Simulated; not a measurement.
# Timings for C2H7NSi: PBE, CCSD(T) and more

C2H7NSi has 11 atoms, and is taken here as neutral and with spin multiplicity 1. A run at the CCSD(T)/def2-TZVPP level (233 basis functions) needed 70 s, on 4 threads of an Arm Neoverse V2. Every run below took under five minutes.

Neighbour distances: C–N 1.15 Å, C–C 1.45 Å, Si–H 1.48 to 1.49 Å, C–H 1.09 Å. No bond of normal length joins SiH4 and C2H3N, which come within 3.03 Å. The geometry need not be a minimum. Single points, computed with an electronic-structure code. Each one ran with 4 threads of an Arm Neoverse V2.

| Method | Basis | Energy (hartree) | Correlation energy (hartree) | HOMO–LUMO gap (eV) | Wall time | Notes |
| --- | --- | --- | --- | --- | --- | --- |
| BLYP-D4 | def2-TZVPP (233 functions) | −424.64973 | – | – | 1.4 s |  |
| PBE-D4 | def2-TZVPP (233 functions) | −424.36436 | – | – | 1.4 s |  |
| B97M-V | def2-TZVPP (233 functions) | −424.61156 | – | – | 7.0 s |  |
| r²SCAN-D4 | def2-TZVPP (233 functions) | −424.58209 | – | – | 3.0 s |  |
| HF | STO-3G (31 functions) | −418.17873 | – | – | 0.10 s |  |
| B3LYP-D4 | def2-TZVPP (233 functions) | −424.73749 | – | – | 1.8 s |  |
| PBE0-D4 | def2-TZVPP (233 functions) | −424.40503 | – | 10.04 | 2.0 s |  |
| ωB97M-V | def2-TZVPP (233 functions) | −424.60180 | – | – | 6.0 s |  |
| B2PLYP | def2-TZVPP (233 functions) | −424.45850 | – | – | 3.7 s | 8 frozen orbitals |
| MP2 | def2-QZVPP (451 functions) | −423.95385 | −0.70253 | – | 15 s | 8 frozen orbitals |
| RPA@PBE | def2-TZVPP (233 functions) | −424.32528 | −1.13482 | – | 3.6 s | 8 frozen orbitals |
| CCSD(T) | def2-TZVPP (233 functions) | −423.96873 | −0.73239 | – | 70 s | 8 frozen orbitals |

At the same numerical settings on the same kind of machine, B2PLYP/def2-TZVPP took about 2.7 times as long as PBE-D4/def2-TZVPP, RPA@PBE/def2-TZVPP about 2.7 times and CCSD(T)/def2-TZVPP about 52 times. No ratio to PBE-D4/def2-TZVPP is drawn for MP2/def2-QZVPP, since the runs differ in settings.

The CCSD(T)/def2-TZVPP run was launched with `dft run in.yaml --threads 4 --pin off --events-out ev --progress --plain --max-ram 9574MiB`.

Times are wall-clock times, each measured once on a host shared with other jobs, which makes it rough. The program was a development build of December 2026, and later builds may differ in speed. Unless noted, its times include a search for a lower state from other starts. The results hold for the settings shown, and need not be converged.
